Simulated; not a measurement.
The cost of calculations on BPHF

BPHF has 4 atoms, and is taken here as neutral and with spin multiplicity 1. A geometry optimisation at the PBE0/def2-TZVP level (105 basis functions) took 42 s, on 1 thread of an Arm Neoverse V1. Every run below took under a minute.

Neighbour distances: B–P 1.79 Å, B–F 1.33 Å, B–H 1.18 Å. Single points, run with an electronic-structure code. Hardware for each run: 1 thread of an AMD EPYC (Zen 3).

Method     Basis                    Energy (hartree)  HOMO–LUMO gap (eV)  Wall time  Notes
r²SCAN-D4  def2-SVP (51 functions)  −466.30614        0.51                2.0 s      no search from other starts
HF         STO-3G (20 functions)    −459.86513        –                   0.23 s

No cost ratio is given, since the runs differ in settings.

Neighbour distances at the start: B–P 1.79 Å, B–F 1.33 Å, B–H 1.19 Å. Geometry optimisation, computed with an electronic-structure code. Settings: def2-TZVP (105 functions). PBE0 took 42 s on 1 thread of an Arm Neoverse V1. Result: energy −466.45359 hartree, dipole 1.15 D.

The PBE0/def2-TZVP run was launched with:
    dft run in.yaml --threads 1 --pin off --events-out ev --progress --plain --max-ram 2176MiB

Each time is the wall time of a single run on a shared host, where other jobs can slow it. The program was a development build of December 2026, and later builds may differ in speed. Unless noted, its times include a search for a lower state from other starts. The results hold for the settings shown, and need not be converged.
